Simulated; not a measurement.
Timings for KAl3: PBE and r²SCAN

The system is a crystal of composition KAl3. A relaxation of cell and atoms at the r²SCAN level (4 atoms, 14×14×6 k mesh) needed 4.0 min, on 1 thread of an Intel Xeon at 2.5 GHz (Skylake/Cascade Lake).

Starting cell: 4 atoms, space group P4/mmm, edges of 2.997, 2.997 and 9.587 Å, angles of 90°, 21.52 Å³ per atom. Relaxation of cell and atoms, run with an electronic-structure code. Settings: plane waves to 500 eV with PAW; a 14×14×6 k mesh; no spin polarisation. r²SCAN took 4.0 min on 1 thread of an Intel Xeon at 2.5 GHz (Skylake/Cascade Lake). Result: relaxed volume 22.16 Å³/atom, no gap.

Starting cell: 4 atoms, space group P4/mmm, edges of 3.038, 3.038 and 9.558 Å, angles of 90°, 22.06 Å³ per atom. Relaxation of cell and atoms, run with an electronic-structure code. Settings: plane waves to 420 eV with PAW; a 14×14×6 k mesh; no spin polarisation. PBE took 40 s on 2 threads of an AMD EPYC 7R43 (Zen 3). Result: relaxed volume 24.11 Å³/atom, no gap.

The r²SCAN run was launched with:
    dft run input.yaml --threads 1 --pin off --max-ram 2560MiB --backend cpu --events-out ev --progress --plain --runs-dir out

Times are wall-clock times, each measured once on a shared host, where other jobs can slow it. The times of the program are those of a development build of December 2026. The results hold for the settings shown, and need not be converged.
